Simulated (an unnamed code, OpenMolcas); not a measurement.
# How long does CCSD(T) take for BH2TeCl?

BH2TeCl (SMILES ClB[TeH]) has 5 atoms, and is taken here as neutral and with spin multiplicity 1. A run at the CCSD(T)/def2-TZVPP level (151 basis functions) needed 36 s in the unnamed code, on 2 threads of an Arm Neoverse V2.

Neighbour distances: B–Te 2.12 Å, B–Cl 1.74 Å, Te–H 1.66 Å, B–H 1.19 Å. Single points, run with the unnamed code. Settings: core potential. Each one ran with 2 threads of an Arm Neoverse V2.

| Method | Basis | Energy (hartree) | Correlation energy (hartree) | HOMO–LUMO gap (eV) | Dipole (D) | Wall time | Notes |
| --- | --- | --- | --- | --- | --- | --- | --- |
| LDA | def2-TZVPP (151 functions) | −752.16747 | – | 3.59 | – | 1.0 s |  |
| revPBE-D4 | def2-TZVPP (151 functions) | −754.30606 | – | 3.70 | – | 1.6 s |  |
| B97M-V | def2-TZVPP (151 functions) | −754.22209 | – | 4.14 | – | 7.0 s |  |
| r²SCAN-D4 | def2-TZVPP (151 functions) | −754.39761 | – | 4.14 | 0.77 | 4.1 s | also forces |
| BHLYP-D4 | def2-TZVPP (151 functions) | −754.27398 | – | 7.31 | – | 2.9 s |  |
| HSE06-D4 | def2-TZVPP (151 functions) | −754.15430 | – | 4.72 | – | 2.6 s |  |
| PBE0-D4 | def2-TZVPP (151 functions) | −754.16587 | – | 5.48 | – | 2.2 s |  |
| PBE-QIDH | def2-TZVPP (151 functions) | −753.91149 | – | – | – | 4.1 s | 10 frozen orbitals |
| MP2 | def2-QZVPP (269 functions) | −753.37280 | −0.94428 | – | – | 9.0 s | 10 frozen orbitals |
| RPA@PBE | def2-TZVPP (151 functions) | −753.47749 | −1.10252 | – | – | 3.8 s | 10 frozen orbitals |
| CCSD(T) | def2-TZVPP (151 functions) | −753.20173 | −0.78867 | – | – | 36 s | 10 frozen orbitals |

At the same numerical settings on the same kind of machine, PBE-QIDH/def2-TZVPP took about 4.1 times as long as LDA/def2-TZVPP, RPA@PBE/def2-TZVPP about 3.8 times and CCSD(T)/def2-TZVPP about 36 times. No ratio to LDA/def2-TZVPP is drawn for r²SCAN-D4/def2-TZVPP or MP2/def2-QZVPP, since the runs differ in settings.

Another geometry was used too. Neighbour distances: B–Te 2.11 Å, B–Cl 1.70 Å, Te–H 1.64 Å, B–H 1.17 Å. Single points, computed with OpenMolcas 26.06. Hardware for each run: 1 thread of an Arm Neoverse V2.

| Method | Basis | Energy (hartree) | Correlation energy (hartree) | HOMO–LUMO gap (eV) | Dipole (D) | Notes |
| --- | --- | --- | --- | --- | --- | --- |
| PBE | 3-21G (57 functions) | −7068.44181 | – | 3.80 | 1.61 | also forces |
| HF | 3-21G (57 functions) | −7065.71985 | – | 11.15 | 1.84 | also forces |
| PBE0 | 3-21G (57 functions) | −7068.67710 | – | 5.59 | 1.71 | also forces |
| CCSD | ANO-RCC-VDZP (85 functions) | −7278.52908 | −0.67215 | – | – | 24 frozen orbitals; DKH8 |

On like hardware and at like settings, PBE0/3-21G took about as long as PBE/3-21G. No ratio to PBE/3-21G is drawn for CCSD/ANO-RCC-VDZP, since the runs differ in settings.

The CCSD(T)/def2-TZVPP run was launched with `dft run in.yaml --threads 2 --pin off --events-out ev --progress --plain --max-ram 4352MiB`.

Times are wall-clock times, each measured once on a host shared with other jobs, which makes it rough. The times of the unnamed code are those of a development build of December 2026. Unless noted, its times include a search for a lower state from other starts. Results belong to these settings; their convergence is not shown here.
